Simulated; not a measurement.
TiH4S3O at 10 levels of theory: results, times and hardware

TiH4S3O (SMILES [OH][Ti]([SH])([SH])[SH]) has 9 atoms, and is taken here as neutral and with spin multiplicity 1. A run at the CCSD(T)/def2-TZVPP level (277 basis functions) needed 9.0 s, on one NVIDIA H100 GPU and 2 threads of an AMD EPYC 7R13 (Zen 3).

Neighbour distances: Ti–S 2.28 to 2.29 Å, Ti–O 1.76 Å, S–H 1.35 Å, O–H 0.96 Å. Single points, run with an electronic-structure code. Each run used one NVIDIA H100 GPU and 2 threads of an AMD EPYC 7R13 (Zen 3).

Method     Basis                       Energy (hartree)  Correlation energy (hartree)  HOMO–LUMO gap (eV)  Dipole (D)  Wall time  Notes
PBE-D4     def2-TZVPP (277 functions)  −2121.14909       –                             2.80                2.27        4.0 s      also forces
r²SCAN-D4  def2-TZVPP (277 functions)  −2121.80632       –                             3.13                2.34        4.2 s      also forces
PBE0-D4    def2-TZVPP (277 functions)  −2121.24015       –                             4.85                –           7.0 s
ωB97M-V    def2-TZVPP (277 functions)  −2121.77048       –                             9.05                2.35        5.5 s      also forces
ωB97X-V    def2-TZVPP (277 functions)  −2121.58804       –                             9.20                –           5.0 s
B2PLYP     def2-TZVPP (277 functions)  −2121.34690       –                             –                   –           6.5 s      21 frozen orbitals
MP2        def2-QZVPP (480 functions)  −2119.80632       −1.33333                      –                   –           9.0 s      21 frozen orbitals
CCSD(T)    def2-TZVPP (277 functions)  −2119.76117       −1.34014                      –                   –           9.0 s      21 frozen orbitals

No ratio to PBE-D4/def2-TZVPP is drawn for the higher levels, because of different settings or a GPU on a shared host.

Neighbour distances: Ti–S 2.28 to 2.29 Å, Ti–O 1.76 Å, S–H 1.35 Å, O–H 0.96 Å. Single points, computed with an electronic-structure code. Settings: def2-TZVPP (277 functions). Each run used 4 threads of an AMD EPYC 9R45 (Zen 5).

Method   Energy (hartree)  Correlation energy (hartree)  HOMO–LUMO gap (eV)  Wall time  Notes
BLYP-D4  −2121.98286       –                             2.77                1.1 s
RPA@PBE  −2120.27526       −1.97480                      –                   2.7 s      21 frozen orbitals

At the same numerical settings on the same kind of machine, RPA@PBE took about 2.3 times as long as BLYP-D4.

The CCSD(T)/def2-TZVPP run was launched with:
    dft run in.yaml --threads 2 --pin off --events-out ev --progress --plain --max-ram 32768MiB --backend cuda --devices 0, --max-vram 18GiB

Each time is the wall time of a single run on a shared host, where other jobs can slow it. Other jobs may have used the GPU too. The times of the program are those of a development build of December 2026. Unless noted, its times include a search for a lower state from other starts. The results hold for the settings shown, and need not be converged.
